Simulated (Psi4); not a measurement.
Timings for C5H10O2: PBE, MP2 and more

C5H10O2 (SMILES CC1OCCCO1) has 17 atoms, and is taken here as neutral and with spin multiplicity 3, which need not be its ground state. A run at the MP2/6-31G* level (118 basis functions) took 19 s in Psi4, on 1 thread of an Intel Xeon 6975P-C (Granite Rapids).

Neighbour distances: C–O 1.40 to 1.41 Å, C–C 1.50 to 1.52 Å, C–H 1.09 to 1.11 Å. Single points, run with Psi4 1.11. Settings: unrestricted.

Method      Basis                   Energy (hartree)  Correlation energy (hartree)  Dipole (D)  Wall time  Hardware                                               Notes
PBE         6-31G* (118 functions)  −346.26112        –                             0.05        2.8 min    1 thread, Intel Xeon Platinum 8488C (Sapphire Rapids)  also forces
HF          6-31G* (118 functions)  −344.50130        –                             3.30        16 s       1 thread, Intel Xeon 6975P-C (Granite Rapids)          also forces
B3LYP       6-31G* (125 functions)  −346.67193        –                             1.04        1.9 min    1 thread, Intel Xeon 6975P-C (Granite Rapids)          Cartesian functions
HSE06       6-31G* (118 functions)  −346.29832        –                             1.22        4.2 min    1 thread, Intel Xeon 6975P-C (Granite Rapids)          also forces
DSD-PBEP86  6-31G* (118 functions)  −345.88551        –                             –           98 s       1 thread, Intel Xeon 6975P-C (Granite Rapids)          7 frozen orbitals; density fitting for correlation
MP2         6-31G* (118 functions)  −345.50882        −1.00752                      –           19 s       1 thread, Intel Xeon 6975P-C (Granite Rapids)          7 frozen orbitals

No ratio to PBE is drawn for the higher levels, since the runs differ in hardware and settings.

The MP2 run was launched with:
    python c5h10o2.py

Each time is the wall time of a single run on a shared host, where other jobs can slow it. Results belong to these settings; their convergence is not shown here.
